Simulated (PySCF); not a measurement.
# Timings for LaSF: BLYP and M06-L

LaSF has 3 atoms, and is taken here as neutral and with spin multiplicity 1. A run at the M06-L level (64 basis functions) needed 2.2 s in PySCF, on 2 threads of an Arm Neoverse V1, building on an earlier run. Every run below took under ten seconds.

Neighbour distances: La–S 2.44 Å, La–F 2.13 Å. Single points with forces, computed with PySCF 2.14.0. Settings: La def2-SVP with ECP46, S def2-SVP, F def2-SVP (64 functions); density fitting; started from an earlier run. Each run used 2 threads of an Arm Neoverse V1.

| Method | Energy (hartree) | HOMO–LUMO gap (eV) | Dipole (D) | Wall time |
| --- | --- | --- | --- | --- |
| BLYP | −529.49874 | 1.68 | 7.67 | 1.8 s |
| M06-L | −529.52077 | 2.69 | 8.64 | 2.2 s |

No cost ratio is given, because of a start from an earlier run.

The M06-L run was launched with `OMP_NUM_THREADS=2 python run.py`.

Each time is the wall time of a single run on a shared host, where other jobs can slow it. The results hold for the settings shown, and need not be converged.
